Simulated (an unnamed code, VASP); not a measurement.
# What r²SCAN cost for Cs3KH4

The system is a crystal of composition Cs3KH4. A relaxation of cell and atoms at the r²SCAN+rVV10 level (8 atoms, 4×4×4 k mesh) finished in 15 min in VASP, with 1 MPI rank on an AMD EPYC (Zen 5).

Starting cell: 8 atoms, space group Pm-3m, edges of 6.144 Å, angles of 90°, 28.99 Å³ per atom. Relaxation of cell and atoms, run with VASP 6.6.1. Settings: plane waves to 550 eV with PAW (Cs_sv, H, K_sv); a 4×4×4 k mesh; no spin polarisation. r²SCAN+rVV10 took 15 min with 1 MPI rank on an AMD EPYC (Zen 5). Result: relaxed volume 29.63 Å³/atom, gap 1.77 eV.

The time of r²SCAN+rVV10 includes a first relaxation with PBE, which took 2.0 min.

Starting cell: 8 atoms, space group Pm-3m, edges of 6.137 Å, angles of 90°, 28.89 Å³ per atom. Relaxation of cell and atoms, run with the unnamed code. Settings: plane waves to 420 eV with PAW; a 4×4×4 k mesh; no spin polarisation; PBEsol. Result: relaxed volume 28.99 Å³/atom, gap 1.35 eV.

Each step of the r²SCAN+rVV10 run was launched with `mpirun -np 1 vasp_std > vasp.out`.

Times are wall-clock times, each measured once on a shared host, where other jobs can slow it. Gaps are read on the k mesh, which can miss the band edges. Results belong to these settings; their convergence is not shown here.
